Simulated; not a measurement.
# The cost of calculations on SnH4SeO

SnH4SeO (SMILES [OH][SnH2][SeH]) has 7 atoms, and is taken here as neutral and with spin multiplicity 1. A run at the CCSD(T)/def2-TZVPP level (185 basis functions) took 2.2 min, on 2 threads of an Arm Neoverse V1. Every run below took under five minutes.

Neighbour distances include: Sn–Se 2.53 Å, Sn–O 1.96 Å, Sn–H 1.70 to 1.71 Å, Se–H 1.47 Å. Single points, run with an electronic-structure code. Settings: core potential. Each one ran with 2 threads of an Arm Neoverse V1.

| Method | Basis | Energy (hartree) | Correlation energy (hartree) | HOMO–LUMO gap (eV) | Dipole (D) | Wall time | Notes |
| --- | --- | --- | --- | --- | --- | --- | --- |
| LDA | def2-TZVPP (185 functions) | −2689.22452 | – | 4.25 | – | 1.5 s |  |
| BLYP-D4 | def2-TZVPP (185 functions) | −2693.52617 | – | 4.21 | – | 2.6 s |  |
| B97M-V | def2-TZVPP (185 functions) | −2693.09426 | – | 4.98 | – | 11 s |  |
| r²SCAN-D4 | def2-TZVPP (185 functions) | −2693.58562 | – | 4.89 | 0.64 | 6.0 s | also forces |
| CAM-B3LYP-D4 | def2-TZVPP (185 functions) | −2693.63866 | – | 8.59 | – | 4.4 s |  |
| HSE06-D4 | def2-TZVPP (185 functions) | −2693.19237 | – | 5.62 | – | 4.3 s |  |
| PBE0-D4 | def2-TZVPP (185 functions) | −2693.19492 | – | 6.39 | – | 3.4 s |  |
| PBE-QIDH | def2-TZVPP (185 functions) | −2692.66878 | – | – | – | 7.0 s | 14 frozen orbitals |
| MP2 | def2-QZVPP (348 functions) | −2691.89845 | −1.38782 | – | – | 20 s | 14 frozen orbitals |
| RPA@PBE | def2-TZVPP (185 functions) | −2691.68036 | −1.27919 | – | – | 8.0 s | 14 frozen orbitals |
| CCSD(T) | def2-TZVPP (185 functions) | −2691.34755 | −0.89066 | – | – | 2.2 min | 14 frozen orbitals |

With matching settings and hardware, PBE-QIDH/def2-TZVPP took about 4.7 times as long as LDA/def2-TZVPP, RPA@PBE/def2-TZVPP about 5.3 times and CCSD(T)/def2-TZVPP about 86 times. No ratio to LDA/def2-TZVPP is drawn for r²SCAN-D4/def2-TZVPP or MP2/def2-QZVPP, since the runs differ in settings.

The CCSD(T)/def2-TZVPP run was launched with `dft run in.yaml --threads 2 --pin off --events-out ev --progress --plain --max-ram 4352MiB`.

Each time is the wall time of a single run on a host shared with other jobs, which makes it rough. The times of the program are those of a development build of December 2026. Unless noted, its times include a search for a lower state from other starts. Results belong to these settings; their convergence is not shown here.
